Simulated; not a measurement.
# How long does CCSD(T) take for C4H6ClFO2?

C4H6ClFO2 (SMILES O=C(O)CC(F)CCl) has 14 atoms, and is taken here as neutral and with spin multiplicity 1. A run at the CCSD(T)/def2-SVP level (146 basis functions) needed 47 s, on 4 threads of an Arm Neoverse V1. Every run below took under a minute.

Neighbour distances include: C–Cl 1.81 Å, C–F 1.39 Å, C–O 1.21 to 1.34 Å, C–C 1.51 to 1.52 Å. Single points, computed with an electronic-structure code. Each run used 4 threads of an Arm Neoverse V1.

| Method | Basis | Energy (hartree) | Correlation energy (hartree) | Wall time | Notes |
| --- | --- | --- | --- | --- | --- |
| MP2 | def2-TZVPP (343 functions) | −865.39784 | −1.56292 | 11 s | 12 frozen orbitals |
| CCSD(T) | def2-SVP (146 functions) | −864.50932 | −1.31466 | 47 s | 12 frozen orbitals |

No cost ratio is given, since the runs differ in settings.

Another geometry was used too. Neighbour distances include: C–Cl 1.78 Å, C–F 1.38 Å, C–O 1.20 to 1.33 Å, C–C 1.52 to 1.53 Å. Single point, computed with an electronic-structure code. Settings: def2-SVP (146 functions); no search from other starts. r²SCAN-D4 took 2.2 s on 4 threads of an Arm Neoverse V1. Result: energy −865.86382 hartree.

The CCSD(T)/def2-SVP run was launched with `dft run input.yaml --threads 4 --pin off --max-ram 7830MiB --events-out events.jsonl --progress --plain --runs-dir runs`.

Each time is the wall time of a single run on a shared host, where other jobs can slow it. The program was a development build of December 2026, and later builds may differ in speed. Unless noted, its times include a search for a lower state from other starts. The results hold for the settings shown, and need not be converged.
